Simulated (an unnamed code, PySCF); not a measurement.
# C5H3FOS: results and run times by method

C5H3FOS (SMILES O=C(F)c1cccs1) has 11 atoms, and is taken here as neutral and with spin multiplicity 1.

Neighbour distances include: C–S 1.71 to 1.73 Å, C–F 1.34 Å, C–O 1.19 Å, C–C 1.38 to 1.46 Å. NMR calculations, run with PySCF 2.14.0 (with in-house routines). Settings: pcSseg-1 (158 functions); density fitting. Each run used 1 thread of an Arm Neoverse V2.

| Method | Mean C shielding (ppm) | Mean H shielding (ppm) | HOMO–LUMO gap (eV) | Wall time |
| --- | --- | --- | --- | --- |
| KT2 | 51.2 | 23.87 | 3.83 | 19 s |
| PBE | 40.0 | 23.81 | 3.81 | 19 s |
| B3LYP | 35.6 | 23.95 | 5.23 | 12 s |
| CAM-B3LYP | 35.8 | 23.82 | 7.91 | 17 s |
| LC-ωPBE | 40.5 | 23.69 | 10.22 | 23 s |

With matching settings and hardware, B3LYP took about 0.64 times as long as PBE. A ratio under one can come from fewer iterations or a quieter host.

Neighbour distances include: C–S 1.71 to 1.73 Å, C–F 1.34 Å, C–O 1.19 Å, C–C 1.38 to 1.46 Å. Single points, run with the unnamed code. Each one ran with 4 threads of an Arm Neoverse V1.

| Method | Basis | Energy (hartree) | Correlation energy (hartree) | Notes |
| --- | --- | --- | --- | --- |
| MP2 | def2-TZVPP (301 functions) | −764.50091 | −1.42648 | 12 frozen orbitals |
| CCSD(T) | def2-SVP (131 functions) | −763.71807 | −1.21367 | 12 frozen orbitals |

Another geometry was used too. Neighbour distances include: C–S 1.71 to 1.73 Å, C–F 1.37 Å, C–O 1.19 Å, C–C 1.37 to 1.44 Å. Single point, computed with the unnamed code. Settings: def2-SVP (131 functions); no search from other starts. r²SCAN-D4 result: energy −764.99093 hartree.

The CCSD(T)/def2-SVP run was launched with `dft run input.yaml --threads 4 --pin off --max-ram 7830MiB --events-out events.jsonl --progress --plain --runs-dir runs`.

Times are wall-clock times, each measured once on a host shared with other jobs, which makes it rough. The unnamed code was a development build of December 2026. Results belong to these settings; their convergence is not shown here.
